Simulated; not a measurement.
How long does r²SCAN take for CH4AlF2Sn?

CH4AlF2Sn has 9 atoms, and is taken here with a charge of +1 and with spin multiplicity 1. A run at the r²SCAN-D4/def2-SVP level (106 basis functions) needed 1.6 s, on 2 threads of an Intel Xeon Platinum 8375C (Ice Lake).

Neighbour distances include: Sn–F 2.41 Å, Al–F 1.65 to 1.78 Å, Al–C 1.95 Å, Sn–H 1.93 Å. Single points, computed with an electronic-structure code. Each run used 2 threads of an Intel Xeon Platinum 8375C (Ice Lake).

Method     Basis                     Energy (hartree)  HOMO–LUMO gap (eV)  Wall time  Notes
r²SCAN-D4  def2-SVP (106 functions)  −696.48445        2.70                1.6 s      no search from other starts; core potential
HF         STO-3G (55 functions)     −6438.04594       –                   0.56 s

No ratio is drawn from the two times, since the runs differ in settings.

The r²SCAN-D4/def2-SVP run was launched with:
    dft run input.yaml --threads 2 --pin off --max-ram 4350MiB --events-out events.jsonl --progress --plain --runs-dir runs

Each time is the wall time of a single run on a host shared with other jobs, which makes it rough. The program was a development build of December 2026, and later builds may differ in speed. Unless noted, its times include a search for a lower state from other starts. The results hold for the settings shown, and need not be converged.
